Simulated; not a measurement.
CH10AsNSi: results and run times by method

CH10AsNSi has 14 atoms, and is taken here as neutral and with spin multiplicity 1. A run at the CCSD(T)/def2-TZVPP level (292 basis functions) finished in 3.5 min, on 8 threads of an Arm Neoverse V2. Every run below took under five minutes.

Neighbour distances include: Si–N 1.87 Å, Si–C 1.86 Å, As–H 1.53 Å, Si–H 1.47 to 1.50 Å. No bond of normal length joins CH8NSi and AsH2, which come within 2.23 Å. The geometry comes from a search for a transition state. Single points, computed with an electronic-structure code. Each run used 8 threads of an Arm Neoverse V2.

Method     Basis                       Energy (hartree)  Correlation energy (hartree)  HOMO–LUMO gap (eV)  Wall time  Notes
LDA        def2-TZVPP (292 functions)  −2618.92014       –                             –                   1.1 s
PBE-D4     def2-TZVPP (292 functions)  −2623.64477       –                             –                   1.6 s
B97M-V     def2-TZVPP (292 functions)  −2623.75942       –                             –                   6.5 s
r²SCAN-D4  def2-TZVPP (292 functions)  −2624.16551       –                             –                   3.1 s
HF         STO-3G (47 functions)       −2591.73436       –                             –                   0.15 s
B3LYP-D4   def2-TZVPP (292 functions)  −2624.35020       –                             –                   2.1 s
PBE0-D4    def2-TZVPP (292 functions)  −2623.75312       –                             4.30                2.4 s
ωB97M-V    def2-TZVPP (292 functions)  −2624.03776       –                             –                   6.5 s
PBE-QIDH   def2-TZVPP (292 functions)  −2623.32381       –                             –                   4.5 s      16 frozen orbitals
MP2        def2-QZVPP (573 functions)  −2622.49099       −1.16011                      –                   20 s       16 frozen orbitals
RPA@PBE    def2-TZVPP (292 functions)  −2622.62192       −1.41447                      –                   4.2 s      16 frozen orbitals
CCSD(T)    def2-TZVPP (292 functions)  −2622.19412       −0.92340                      –                   3.5 min    16 frozen orbitals

With matching settings and hardware, PBE-QIDH/def2-TZVPP took about 2.9 times as long as PBE-D4/def2-TZVPP, RPA@PBE/def2-TZVPP about 2.7 times and CCSD(T)/def2-TZVPP about 130 times. No ratio to PBE-D4/def2-TZVPP is drawn for MP2/def2-QZVPP, since the runs differ in settings.

The CCSD(T)/def2-TZVPP run was launched with:
    dft run in.yaml --threads 8 --pin off --events-out ev --progress --plain --max-ram 19148MiB

Times are wall-clock times, each measured once on a host shared with other jobs, which makes it rough. The program was a development build of December 2026, and later builds may differ in speed. Unless noted, its times include a search for a lower state from other starts. The results hold for the settings shown, and need not be converged.
